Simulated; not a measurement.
# How long does CCSD(T) take for C2H3Br?

C2H3Br has 6 atoms, and is taken here with a charge of +1 and with spin multiplicity 2. A run at the CCSD(T)/def2-TZVPP level (152 basis functions) took 70 s, on 4 threads of an Arm Neoverse V2. Every run below took under five minutes.

Neighbour distances: C–Br 1.88 Å, C–C 1.32 Å, C–H 1.08 Å. Single points, computed with an electronic-structure code. Settings: unrestricted. Hardware for each run: 4 threads of an Arm Neoverse V2.

| Method | Basis | Energy (hartree) | Correlation energy (hartree) | Wall time | Notes |
| --- | --- | --- | --- | --- | --- |
| PBE-D4 | def2-TZVPP (152 functions) | −2651.33096 | – | 2.0 s |  |
| r²SCAN-D4 | def2-TZVPP (152 functions) | −2651.75462 | – | 4.9 s |  |
| B3LYP-D4 | def2-TZVPP (152 functions) | −2651.85528 | – | 2.7 s |  |
| PBE0-D4 | def2-TZVPP (152 functions) | −2651.42299 | – | 2.8 s |  |
| ωB97M-V | def2-TZVPP (152 functions) | −2651.62876 | – | 11 s |  |
| B2PLYP | def2-TZVPP (152 functions) | −2651.36003 | – | 4.4 s | 11 frozen orbitals |
| MP2 | def2-QZVPP (293 functions) | −2650.51964 | −0.89385 | 29 s | 11 frozen orbitals |
| CCSD(T) | def2-TZVPP (152 functions) | −2650.18634 | −0.61363 | 70 s | 11 frozen orbitals |

No ratio to PBE-D4/def2-TZVPP is drawn for the higher levels, because of different settings or searches for a lower state.

The CCSD(T)/def2-TZVPP run was launched with `dft run in.yaml --threads 4 --pin off --events-out ev --progress --plain --max-ram 10444MiB`.

Each time is the wall time of a single run on a shared host, where other jobs can slow it. The times of the program are those of a development build of December 2026. Unless noted, its times include a search for a lower state from other starts. The results hold for the settings shown, and need not be converged.
